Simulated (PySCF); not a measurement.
# C3H11NSi2 at 2 levels of theory: results, times and hardware

C3H11NSi2 has 17 atoms, and is taken here as neutral and with spin multiplicity 1. An NMR calculation at the PBE0/pcSseg-1 level (171 basis functions) needed 38 s in PySCF, on 1 thread of an Intel Xeon Platinum 8488C (Sapphire Rapids). Every run below took under a minute.

Neighbour distances include: Si–Si 2.74 Å, Si–N 1.72 Å, Si–C 1.91 to 1.92 Å, C–N 1.44 Å. NMR calculations, run with PySCF 2.14.0 (with in-house routines). Settings: pcSseg-1 (171 functions); density fitting. Each run used 1 thread of an Intel Xeon Platinum 8488C (Sapphire Rapids).
- PBE0 (also field gradients and fields on a grid): 38 s; mean C shielding 177.1 ppm, mean H shielding 29.41 ppm, HOMO–LUMO gap 7.00 eV
- mPW1PW91: 23 s; mean C shielding 176.2 ppm, mean H shielding 29.48 ppm, HOMO–LUMO gap 7.07 eV

No ratio is drawn from the two times, since the runs differ in settings.

Each time is the wall time of a single run on a host shared with other jobs, which makes it rough. Results belong to these settings; their convergence is not shown here.
